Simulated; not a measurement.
# The cost of calculations on C4H5F5O

C4H5F5O has 15 atoms, and is taken here with a charge of +1 and with spin multiplicity 2. A run at the MP2/def2-QZVPP level (720 basis functions) finished in 31 s, on one NVIDIA H100 GPU and 4 threads of an AMD EPYC 7R13 (Zen 3). Every run below took under a minute.

Neighbour distances: C–F 1.33 to 1.38 Å, C–O 1.37 to 1.39 Å, C–C 1.51 to 1.52 Å, C–H 1.09 Å. Single points, run with an electronic-structure code. Settings: unrestricted. Hardware for each run: one NVIDIA H100 GPU and 4 threads of an AMD EPYC 7R13 (Zen 3).

| Method | Basis | Energy (hartree) | Correlation energy (hartree) | Wall time | Notes |
| --- | --- | --- | --- | --- | --- |
| PBE-D4 | def2-TZVPP (380 functions) | −729.04783 | – | 14 s |  |
| r²SCAN-D4 | def2-TZVPP (380 functions) | −729.44738 | – | 16 s |  |
| B3LYP-D4 | def2-TZVPP (380 functions) | −729.76821 | – | 17 s |  |
| PBE0-D4 | def2-TZVPP (380 functions) | −729.02572 | – | 12 s |  |
| ωB97M-V | def2-TZVPP (380 functions) | −729.54047 | – | 18 s |  |
| B2PLYP | def2-TZVPP (380 functions) | −729.29469 | – | 13 s | 10 frozen orbitals |
| MP2 | def2-TZVPP (380 functions) | −728.38517 | −2.06997 | 24 s | 10 frozen orbitals |
| MP2 | def2-QZVPP (720 functions) | −728.59543 | −2.24877 | 31 s | 10 frozen orbitals |

No ratio to PBE-D4/def2-TZVPP is drawn for the higher levels, because of different settings or searches for a lower state.

The MP2/def2-QZVPP run was launched with `dft run in.yaml --threads 4 --pin off --events-out ev --progress --plain --max-ram 66560MiB --backend cuda --devices 0, --max-vram 37GiB`.

Times are wall-clock times, each measured once on a host shared with other jobs, which makes it rough. Other jobs may have used the GPU too. The times of the program are those of a development build of December 2026. Unless noted, its times include a search for a lower state from other starts. The results hold for the settings shown, and need not be converged.
